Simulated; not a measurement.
# GeH5O3F: results and run times by method

GeH5O3F has 10 atoms, and is taken here as neutral and with spin multiplicity 1. A geometry optimisation at the r²SCANh-D4/def2-SVP level (113 basis functions) took 68 s, on 4 threads of an Arm Neoverse V2. Every run below took under five minutes.

Neighbour distances at the start: Ge–F 1.73 Å, Ge–O 1.74 to 1.76 Å, O–H 0.96 to 0.97 Å, H–H 0.72 Å. No bond of normal length joins GeH3O3F and H2, which come within 2.22 Å. Geometry optimisation, run with an electronic-structure code. Settings: def2-SVP (113 functions). r²SCANh-D4 took 68 s on 4 threads of an Arm Neoverse V2. Result: energy −2404.90717 hartree, dipole 0.48 D.

Neighbour distances at the start: Ge–F 1.72 Å, Ge–O 1.77 to 1.79 Å, O–H 0.98 Å, H–H 0.72 Å. No bond of normal length joins GeH3O3F and H2, which come within 2.13 Å. Geometry optimisation, computed with an electronic-structure code. Settings: def2-SVP (113 functions). PBE took 31 s on 2 threads of an Intel Xeon 6975P-C (Granite Rapids). Result: energy −2404.43828 hartree, dipole 2.11 D.

The r²SCANh-D4 run was launched with `dft run input.yaml --threads 4 --pin off --max-ram 5120MiB --backend cpu --events-out ev --progress --plain --runs-dir out`.

Times are wall-clock times, each measured once on a shared host, where other jobs can slow it. The program was a development build of December 2026, and later builds may differ in speed. Unless noted, its times include a search for a lower state from other starts. The results hold for the settings shown, and need not be converged.
